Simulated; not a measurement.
# GaAlGeHO: results and run times by method

GaAlGeHO has 5 atoms, and is taken here with a charge of −1 and with spin multiplicity 3, which need not be its ground state. A run at the r²SCAN-D4/def2-SVPD level (131 basis functions) took 13 s, on 2 threads of an Arm Neoverse N1. Every run below took under a minute.

Neighbour distances: Ga–Ge 2.66 Å, Al–Ge 2.42 Å, Al–O 1.59 Å. No bond of normal length joins GaAlGeO and H, which come within 2.12 Å. Single points, computed with an electronic-structure code. Settings: unrestricted. Each one ran with 2 threads of an Arm Neoverse N1.

| Method | Basis | Energy (hartree) | Wall time | Notes |
| --- | --- | --- | --- | --- |
| r²SCAN-D4 | def2-SVPD (131 functions) | −4319.43640 | 13 s | no search from other starts |
| HF | STO-3G (51 functions) | −4265.95929 | 26 s |  |

No ratio is drawn from the two times, since the runs differ in settings. ⟨S²⟩ of the unrestricted determinant reaches 3.22, against 2.00 for a pure spin state.

The r²SCAN-D4/def2-SVPD run was launched with `dft run input.yaml --threads 2 --pin off --max-ram 4350MiB --events-out events.jsonl --progress --plain --runs-dir runs`.

Each time is the wall time of a single run on a host shared with other jobs, which makes it rough. The times of the program are those of a development build of December 2026. Unless noted, its times include a search for a lower state from other starts. Results belong to these settings; their convergence is not shown here.
